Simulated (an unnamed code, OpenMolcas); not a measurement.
BH2S at 11 levels of theory: results, times and hardware

BH2S has 4 atoms, and is taken here as neutral and with spin multiplicity 2. A run at the CCSD(T)/def2-QZVPP level (187 basis functions) took 18 s in the unnamed code, on 4 threads of an Arm Neoverse V2.

Neighbour distances: B–S 1.74 Å, S–H 1.35 Å, B–H 1.19 Å. Single points, run with the unnamed code.

Method    Basis                       Energy (hartree)  Correlation energy (hartree)  Wall time  Hardware                                            Notes
PBE       cc-pVDZ (42 functions)      −423.96440        –                             0.58 s     1 thread, AMD EPYC 7R13 (Zen 3)                     unrestricted
r²SCAN    cc-pVDZ (42 functions)      −424.14103        –                             1.4 s      1 thread, AMD EPYC 7R13 (Zen 3)                     unrestricted
HF        cc-pVDZ (42 functions)      −423.33966        –                             0.25 s     1 thread, AMD EPYC 7R13 (Zen 3)                     unrestricted
B3LYP     cc-pVDZ (42 functions)      −424.20532        –                             0.88 s     1 thread, AMD EPYC 7R13 (Zen 3)                     unrestricted
PBE0      cc-pVDZ (42 functions)      −424.00739        –                             0.88 s     1 thread, AMD EPYC 7R13 (Zen 3)                     unrestricted
ωB97M-V   cc-pVDZ (42 functions)      −424.13725        –                             2.9 s      1 thread, AMD EPYC 7R13 (Zen 3)                     unrestricted
B2PLYP    cc-pVDZ (42 functions)      −424.00913        –                             0.98 s     1 thread, AMD EPYC 7R13 (Zen 3)                     6 frozen orbitals; unrestricted
RPA@PBE   cc-pVDZ (42 functions)      −423.68978        −0.36694                      0.76 s     1 thread, AMD EPYC 7R13 (Zen 3)                     6 frozen orbitals; unrestricted
CCSD(T)   cc-pVDZ (42 functions)      −423.57532        −0.23566                      1.3 s      1 thread, AMD EPYC 7R13 (Zen 3)                     6 frozen orbitals; unrestricted
CCSD(T)   def2-QZVPP (187 functions)  −423.68835        −0.31864                      18 s       4 threads, Arm Neoverse V2                          6 frozen orbitals; unrestricted
CCSDT(Q)  cc-pVDZ (42 functions)      −423.57674        −0.23708                      15 s       1 thread, AMD EPYC 7R13 (Zen 3)                     6 frozen orbitals; unrestricted
CCSDTQ    cc-pVDZ (42 functions)      −423.57672        −0.23887                      40 s       1 × NVIDIA H100 + 2 threads, AMD EPYC 7R13 (Zen 3)  6 frozen orbitals; restricted open-shell

No ratio to PBE/cc-pVDZ is drawn for the higher levels, because of different hardware or settings or searches for a lower state. CCSDT(Q)/cc-pVDZ lies 1.42 millihartree below CCSD(T)/cc-pVDZ.

Another geometry was used too. Neighbour distances: B–S 1.72 Å, S–H 1.36 Å, B–H 1.16 Å. Single points, computed with OpenMolcas 26.06. Settings: STO-3G (16 functions). Each one ran with 1 thread of an Arm Neoverse V1.

Method   Energy (hartree)  Dipole (D)  Notes
PBE      −419.20258        1.25        unrestricted
r²SCAN   −419.40529        1.14        unrestricted
HF       −418.64108        0.74        unrestricted
B3LYP    −419.43881        1.11        unrestricted
CCSD(T)  −418.71826        –           6 frozen orbitals; restricted open-shell

The CCSD(T)/def2-QZVPP run was launched with:
    dft run in.yaml --threads 4 --pin off --events-out ev --progress --plain --max-ram 9574MiB

Times are wall-clock times, each measured once on a shared host, where other jobs can slow it. Other jobs may have used the GPU too. The unnamed code was a development build of December 2026, and later builds may differ in speed. Unless noted, its times include a search for a lower state from other starts. The results hold for the settings shown, and need not be converged.
